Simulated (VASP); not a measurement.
# What PBEsol and HSE06 cost for Sn3Ge

The system is an interface cell of composition Sn3Ge. A run at the HSE06 level (4 atoms, 4×4×2 k mesh) took 41 min in VASP, with 1 MPI rank on an AMD EPYC (Zen 5).

Cell: 4 atoms, edges of 4.624, 4.624 and 6.117 Å, angles of 90°. Single points with forces and stress, computed with VASP 6.6.1. Settings: no spin polarisation. Each run used 1 MPI rank on an AMD EPYC (Zen 5).

| Method | Basis | k mesh | Gap (eV) | Largest force (eV/Å) | Wall time |
| --- | --- | --- | --- | --- | --- |
| PBEsol | PAW (Ge_d, Sn_d), 410 eV | 6×6×4 | none | 0.000 | 54 s |
| r²SCAN | PAW (Ge_d, Sn_d), 450 eV | 4×4×2 | none | 0.049 | 1.7 min |
| HSE06 | PAW (Ge_d, Sn_d), 410 eV | 4×4×2 | none | 0.009 | 41 min |

No ratio to PBEsol is drawn for r²SCAN or HSE06, since the runs differ in settings. The times of r²SCAN and HSE06 include a first step with PBE, which took 27 s and 18 s.

Each step of the HSE06 run was launched with `mpirun -np 1 vasp_std > vasp.out`.

Each time is the wall time of a single run on a shared host, where other jobs can slow it. The 4×4×2 mesh is coarse, and a denser one would cost more. Results belong to these settings; their convergence is not shown here.
